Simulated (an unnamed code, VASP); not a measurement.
The cost of calculations on Si16F4

The system is a slab of composition Si16F4. A relaxation of the atoms at the r²SCAN level (20 atoms, 4×8×1 k mesh) finished in 2.6 min in the unnamed code, on 4 threads of an Intel Xeon 6975P-C (Granite Rapids).

Starting cell: 20 atoms, edges of 7.699, 3.849 and 26.522 Å, angles of 90°. Relaxation of the atoms, computed with the unnamed code. Further output: fields on a grid. Settings: plane waves to 500 eV with PAW (an earlier set); a 4×8×1 k mesh; no spin polarisation. r²SCAN took 2.6 min on 4 threads of an Intel Xeon 6975P-C (Granite Rapids). Result: gap 1.11 eV.

Another structure of this composition: 20 atoms, edges of 7.667, 7.667 and 21.537 Å, angles of 90°, 90° and 120°. Single point with forces and stress, computed with VASP 6.6.1. Settings: plane waves to 910 eV with PAW (F_h, Si); a 3×3×1 k mesh; no spin polarisation; PBE-D3(BJ). Result: no gap, largest force 0.186 eV/Å.

The r²SCAN run was launched with:
    dft run input.yaml --threads 4 --pin off --max-ram 12288MiB --backend cpu --events-out ev --progress --plain --runs-dir out

Each time is the wall time of a single run on a shared host, where other jobs can slow it. The times of the unnamed code are those of a development build of December 2026. Gaps lie between the cell's highest filled and lowest empty level on the k mesh. The results hold for the settings shown, and need not be converged.
